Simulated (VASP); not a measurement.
# What PBEsol and r²SCAN cost for Ca8H15

The system is a supercell of composition Ca8H15 with a charge of −1 per cell. A run at the r²SCAN level (23 atoms, 2×2×2 k mesh) needed 6.9 min in VASP, with 1 MPI rank on an AMD EPYC (Zen 5).

Cell: 23 atoms, edges of 6.923, 6.923 and 6.776 Å, angles of 90°, 90° and 117.7°, 12.50 Å³ per atom. Single point with forces, stress and fields on a grid, run with VASP 6.6.1. Settings: plane waves to 440 eV with PAW (Ca_sv, H); a 2×2×2 k mesh; no spin polarisation. r²SCAN took 6.9 min with 1 MPI rank on an AMD EPYC (Zen 5). Result: largest force 0.149 eV/Å.

The time of r²SCAN includes a first step with PBE, which took 1.8 min.

Another structure of this composition: 23 atoms, edges of 7.062, 7.062 and 6.912 Å, angles of 90°, 90° and 117.7°, 13.27 Å³ per atom. Single point with forces, stress and fields on a grid, computed with VASP 6.6.1. Settings: plane waves to 520 eV with PAW (Ca_sv, H); a 2×2×2 k mesh; no spin polarisation. PBEsol took 7.6 min with 1 MPI rank on an Intel Xeon 6975P-C (Granite Rapids). Result: largest force 2.322 eV/Å.

The forces show that the atoms are well away from equilibrium.

Each step of the r²SCAN run was launched with `mpirun -np 1 vasp_std > vasp.out`.

Each time is the wall time of a single run on a shared host, where other jobs can slow it. Results belong to these settings; their convergence is not shown here.
